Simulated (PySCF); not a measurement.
# What CAM-B3LYP and PBE0 cost for SiN2H2Cl2

SiN2H2Cl2 (SMILES Cl[SiH2]Cl.N#N) has 7 atoms, and is taken here as neutral and with spin multiplicity 1. An NMR calculation at the PBE0/pcSseg-2 level (229 basis functions) finished in 30 s in PySCF, on 1 thread of an Arm Neoverse V1.

Neighbour distances: Si–Cl 2.07 Å, N–N 1.10 Å, Si–H 1.48 Å. No bond of normal length joins SiH2Cl2 and N2, which come within 3.04 Å. TDDFT calculation with polarisability, run with PySCF 2.14.0 (with in-house routines). Settings: def2-SVPD (134 functions); density fitting. CAM-B3LYP (6 singlets and 2 triplets) took 21 s on 1 thread of an Arm Neoverse V1. Result: lowest singlet excitation 7.52 eV, HOMO–LUMO gap 10.75 eV.

The geometry is the same as above. NMR calculation with field gradients, computed with PySCF 2.14.0 (with in-house routines). Settings: pcSseg-2 (229 functions); density fitting. PBE0 took 30 s on 1 thread of an Arm Neoverse V1. Result: mean H shielding 25.65 ppm, HOMO–LUMO gap 8.20 eV.

Each time is the wall time of a single run on a host shared with other jobs, which makes it rough. Results belong to these settings; their convergence is not shown here.
